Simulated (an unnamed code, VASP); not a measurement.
# Ba2CaP2 at 2 levels of theory: results, times and hardware

The system is a crystal of composition Ba2CaP2. A relaxation of cell and atoms at the r²SCAN+rVV10 level (10 atoms, 6×6×2 k mesh) took 65 s in the unnamed code, on 4 threads of an Arm Neoverse V2.

Starting cell: 10 atoms, space group P6_3/mmc, edges of 4.591, 4.591 and 17.761 Å, angles of 90°, 90° and 120°, 32.43 Å³ per atom. Relaxation of cell and atoms, computed with the unnamed code. Settings: plane waves to 500 eV with PAW; a 6×6×2 k mesh; no spin polarisation. r²SCAN+rVV10 took 65 s on 4 threads of an Arm Neoverse V2. Result: relaxed volume 33.37 Å³/atom, gap 0.67 eV.

The cell is the same as at the start above. Single point with forces and stress, computed with VASP 6.6.1. Settings: plane waves to 500 eV with PAW (Ba_sv, Ca_sv, P); a 6×6×2 k mesh; no spin polarisation; PBEsol with 1 MPI rank on an AMD EPYC (Zen 5). Result: gap 0.45 eV, pressure 0.6 GPa, largest force 0.110 eV/Å.

The r²SCAN+rVV10 run was launched with `dft run input.yaml --threads 4 --pin off --max-ram 4608MiB --backend cpu --events-out ev --progress --plain --runs-dir out`.

Times are wall-clock times, each measured once on a shared host, where other jobs can slow it. The times of the unnamed code are those of a development build of December 2026. Gaps are read on the k mesh, which can miss the band edges. The results hold for the settings shown, and need not be converged.
